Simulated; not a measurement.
# The cost of calculations on BGeSiF2

BGeSiF2 (SMILES FB(F)[Si]#[Ge]) has 5 atoms, and is taken here as neutral and with spin multiplicity 2. A run at the CCSD(T)/def2-SVP level (92 basis functions) finished in 34 s, on 2 threads of an Arm Neoverse V2. Every run below took under five minutes.

Neighbour distances: Ge–Si 2.29 Å, B–Si 2.04 Å, B–F 1.33 Å. Single points, computed with an electronic-structure code. Settings: unrestricted. Each one ran with 2 threads of an Arm Neoverse V2.

| Method | Basis | Energy (hartree) | Correlation energy (hartree) | Dipole (D) | Wall time | Notes |
| --- | --- | --- | --- | --- | --- | --- |
| PBE0 | def2-TZVPD (214 functions) | −2590.57782 | – | 1.79 | 28 s | also forces |
| MP2 | def2-TZVPP (183 functions) | −2588.90706 | −0.89106 | – | 75 s | 17 frozen orbitals |
| CCSD(T) | def2-SVP (92 functions) | −2588.13339 | −0.76410 | – | 34 s | 17 frozen orbitals |

No ratio to PBE0/def2-TZVPD is drawn for MP2/def2-TZVPP or CCSD(T)/def2-SVP, since the runs differ in settings. ⟨S²⟩ of the unrestricted determinant reaches 0.99, against 0.75 for a pure spin state.

Another geometry was used too. Neighbour distances: Ge–Si 2.20 Å, B–Si 1.92 Å, B–F 1.34 Å. Single point, run with an electronic-structure code. Settings: def2-SVP (92 functions); unrestricted; no search from other starts. r²SCAN-D4 took 4.5 s on 2 threads of an Arm Neoverse V2. Result: energy −2590.41404 hartree.

The CCSD(T)/def2-SVP run was launched with `dft run input.yaml --threads 2 --pin off --max-ram 4350MiB --events-out events.jsonl --progress --plain --runs-dir runs`.

Times are wall-clock times, each measured once on a shared host, where other jobs can slow it. The times of the program are those of a development build of December 2026. Unless noted, its times include a search for a lower state from other starts. Results belong to these settings; their convergence is not shown here.
